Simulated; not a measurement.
Timings for C2H7AlO2: PBE, CCSD(T) and more

C2H7AlO2 has 12 atoms, and is taken here as neutral and with spin multiplicity 1. A run at the CCSD(T)/def2-TZVPP level (264 basis functions) finished in 95 s, on 8 threads of an Arm Neoverse V1. Every run below took under five minutes.

Neighbour distances include: Al–O 1.70 Å, Al–C 1.94 Å, C–C 1.53 Å, O–H 0.95 Å. The geometry need not be a minimum. Single points, computed with an electronic-structure code. Hardware for each run: 8 threads of an Arm Neoverse V1.

Method     Basis                       Energy (hartree)  Correlation energy (hartree)  HOMO–LUMO gap (eV)  Wall time  Notes
LDA        def2-TZVPP (264 functions)  −470.64174        –                             –                   0.80 s
PBE-D4     def2-TZVPP (264 functions)  −473.12982        –                             –                   1.1 s
B97M-V     def2-TZVPP (264 functions)  −473.43281        –                             –                   4.8 s
r²SCAN-D4  def2-TZVPP (264 functions)  −473.38910        –                             –                   2.2 s
HF         STO-3G (36 functions)       −465.66597        –                             –                   0.10 s
B3LYP-D4   def2-TZVPP (264 functions)  −473.58111        –                             –                   1.5 s
PBE0-D4    def2-TZVPP (264 functions)  −473.16664        –                             7.71                1.6 s
ωB97M-V    def2-TZVPP (264 functions)  −473.42935        –                             –                   4.6 s
B2PLYP     def2-TZVPP (264 functions)  −473.25157        –                             –                   3.1 s      9 frozen orbitals
MP2        def2-QZVPP (508 functions)  −472.69463        −0.98517                      –                   13 s       9 frozen orbitals
RPA@PBE    def2-TZVPP (264 functions)  −473.10541        −1.46805                      –                   4.0 s      9 frozen orbitals
CCSD(T)    def2-TZVPP (264 functions)  −472.67333        −0.98266                      –                   95 s       9 frozen orbitals

On like hardware and at like settings, B2PLYP/def2-TZVPP took about 2.7 times as long as PBE-D4/def2-TZVPP, RPA@PBE/def2-TZVPP about 3.4 times and CCSD(T)/def2-TZVPP about 83 times. No ratio to PBE-D4/def2-TZVPP is drawn for MP2/def2-QZVPP, since the runs differ in settings.

The CCSD(T)/def2-TZVPP run was launched with:
    dft run in.yaml --threads 8 --pin off --events-out ev --progress --plain --max-ram 19148MiB

Times are wall-clock times, each measured once on a host shared with other jobs, which makes it rough. The program was a development build of December 2026, and later builds may differ in speed. Unless noted, its times include a search for a lower state from other starts. Results belong to these settings; their convergence is not shown here.
